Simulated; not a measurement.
# The cost of calculations on Si32C31Se

The system is a supercell of composition Si32C31Se with a charge of +2 per cell. A run at the HSE06 level (64 atoms, 1×1×1 shifted k mesh) finished in 99 s, on 7 threads of an Arm Neoverse V2. Every run below took under five minutes.

Cell: 64 atoms, edges of 8.714 Å, angles of 90°, 10.34 Å³ per atom. Single point with forces, populations and analysis of states, computed with an electronic-structure code. Settings: plane waves to 420 eV with PAW; a 1×1×1 shifted k mesh; no spin polarisation; symmetry off. HSE06 took 99 s on 7 threads of an Arm Neoverse V2. Result: largest force 0.135 eV/Å.

At one k point in this cell, the results of HSE06 may be off.

Starting cell: 64 atoms, edges of 8.714 Å, angles of 90°, 10.34 Å³ per atom. Its atoms' positions may differ from those above. Relaxation of the atoms, run with an electronic-structure code. Further output: populations. Settings: plane waves to 420 eV with PAW; a 1×1×1 shifted k mesh; no spin polarisation; symmetry off. PBEsol took 17 s on 7 threads of an Arm Neoverse V2. Result: gap 1.93 eV.

The HSE06 run was launched with `dft run in.yaml --threads 7 --pin off --max-ram 13300MiB --runs-dir r --events-out ev --progress --plain`.

Times are wall-clock times, each measured once on a host shared with other jobs, which makes it rough. The program was a development build of December 2026, and later builds may differ in speed. Gaps lie between the cell's highest filled and lowest empty level on the k mesh. The 1×1×1 mesh is coarse, and a denser one would cost more. Results belong to these settings; their convergence is not shown here.
